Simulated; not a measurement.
Sr32O33 at 2 levels of theory: results, times and hardware

The system is a supercell of composition Sr32O33 with a charge of −1 per cell. A run at the HSE06 level (65 atoms, 1×1×1 shifted k mesh) needed 49 s, on one NVIDIA GB300 GPU and 8 threads of an Arm Neoverse V2. Every run below took under a minute.

Cell: 65 atoms, edges of 10.245 Å, angles of 90°, 16.55 Å³ per atom. Single point with forces, populations and analysis of states, computed with an electronic-structure code. Settings: plane waves to 420 eV with PAW; a 1×1×1 shifted k mesh; spin-polarised; symmetry off. HSE06 took 49 s on one NVIDIA GB300 GPU and 8 threads of an Arm Neoverse V2. Result: gap 3.29 eV, largest force 0.109 eV/Å, net moment 1.00 μB.

Starting cell: 65 atoms, edges of 10.245 Å, angles of 90°, 16.55 Å³ per atom. Its atoms' positions may differ from those above. Relaxation of the atoms, run with an electronic-structure code. Further output: populations. Settings: plane waves to 420 eV with PAW; a 1×1×1 shifted k mesh; spin-polarised; symmetry off. PBEsol took 20 s on one NVIDIA GB300 GPU and 8 threads of an Arm Neoverse V2. Result: gap 1.22 eV, net moment 1.00 μB.

The HSE06 run was launched with:
    dft run in.yaml --threads 8 --pin off --max-ram 118750MiB --runs-dir r --events-out ev --progress --plain --backend cuda --devices 0,

Each time is the wall time of a single run on a shared host, where other jobs can slow it. Other jobs may have used the GPU too. The program was a development build of December 2026, and later builds may differ in speed. With spin, its times can include a search for a lower state. Gaps lie between the cell's highest filled and lowest empty level on the k mesh. Results belong to these settings; their convergence is not shown here.
